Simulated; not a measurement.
How long does CCSD(T) take for LiSiH3?

LiSiH3 has 5 atoms, and is taken here as neutral and with spin multiplicity 1. A run at the CCSD(T)/def2-TZVPP level (103 basis functions) finished in 9.4 s, on 1 thread of an Intel Xeon at 2.5 GHz (Skylake/Cascade Lake). Every run below took under ten seconds.

Neighbour distances: Li–Si 2.30 Å, Si–H 1.51 to 1.60 Å, Li–H 1.86 Å. Single points, run with an electronic-structure code. Each one ran with 1 thread of an Intel Xeon at 2.5 GHz (Skylake/Cascade Lake).

Method   Basis                       Energy (hartree)  Correlation energy (hartree)  HOMO–LUMO gap (eV)  Dipole (D)  Wall time  Notes
PBE0     def2-TZVPD (87 functions)   −298.64171        –                             3.93                6.23        4.5 s      also forces
CCSD(T)  def2-TZVPP (103 functions)  −298.31988        −0.22184                      –                   –           9.4 s      5 frozen orbitals

No ratio is drawn from the two times, since the runs differ in settings.

The CCSD(T)/def2-TZVPP run was launched with:
    dft run input.yaml --threads 1 --pin off --max-ram 2610MiB --events-out events.jsonl --progress --plain --runs-dir runs

Each time is the wall time of a single run on a shared host, where other jobs can slow it. The program was a development build of December 2026, and later builds may differ in speed. Unless noted, its times include a search for a lower state from other starts. Results belong to these settings; their convergence is not shown here.
